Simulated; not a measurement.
# C3H5Ge: results and run times by method

C3H5Ge (SMILES C=[C]1[CH2][GeH-]1) has 9 atoms, and is taken here with a charge of −1 and with spin multiplicity 1. A run at the r²SCAN-D4/def2-SVPD level (138 basis functions) finished in 4.5 s, on 2 threads of an Intel Xeon at 2.5 GHz (Skylake/Cascade Lake). Every run below took under ten seconds.

Neighbour distances: Ge–C 1.96 to 2.02 Å, C–C 1.32 to 1.49 Å, Ge–H 1.71 Å, C–H 1.09 to 1.10 Å. Single points, computed with an electronic-structure code. Each one ran with 2 threads of an Intel Xeon at 2.5 GHz (Skylake/Cascade Lake).

| Method | Basis | Energy (hartree) | Wall time | Notes |
| --- | --- | --- | --- | --- |
| r²SCAN-D4 | def2-SVPD (138 functions) | −2193.85931 | 4.5 s | no search from other starts |
| HF | STO-3G (38 functions) | −2166.62760 | 0.54 s |  |

No ratio is drawn from the two times, since the runs differ in settings.

The r²SCAN-D4/def2-SVPD run was launched with `dft run input.yaml --threads 2 --pin off --max-ram 4350MiB --events-out events.jsonl --progress --plain --runs-dir runs`.

Times are wall-clock times, each measured once on a shared host, where other jobs can slow it. The times of the program are those of a development build of December 2026. Unless noted, its times include a search for a lower state from other starts. Results belong to these settings; their convergence is not shown here.
